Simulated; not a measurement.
# The cost of calculations on SiHTeO2F

SiHTeO2F (SMILES O=[TeH][Si](=O)F) has 6 atoms, and is taken here as neutral and with spin multiplicity 1. A run at the r²SCAN-D4/def2-SVP level (91 basis functions) finished in 2.3 s, on 1 thread of an Arm Neoverse V2. Every run below took under ten seconds.

Neighbour distances include: Si–Te 2.51 Å, Te–O 1.79 Å, Si–F 1.60 Å, Si–O 1.50 Å. Single points, computed with an electronic-structure code. Each one ran with 1 thread of an Arm Neoverse V2.

| Method | Basis | Energy (hartree) | Wall time | Notes |
| --- | --- | --- | --- | --- |
| r²SCAN-D4 | def2-SVP (91 functions) | −808.04818 | 2.3 s | no search from other starts; core potential |
| HF | STO-3G (52 functions) | −7078.80483 | 0.72 s |  |

No ratio is drawn from the two times, since the runs differ in settings.

The r²SCAN-D4/def2-SVP run was launched with `dft run input.yaml --threads 1 --pin off --max-ram 2610MiB --events-out events.jsonl --progress --plain --runs-dir runs`.

Times are wall-clock times, each measured once on a host shared with other jobs, which makes it rough. The times of the program are those of a development build of December 2026. Unless noted, its times include a search for a lower state from other starts. The results hold for the settings shown, and need not be converged.
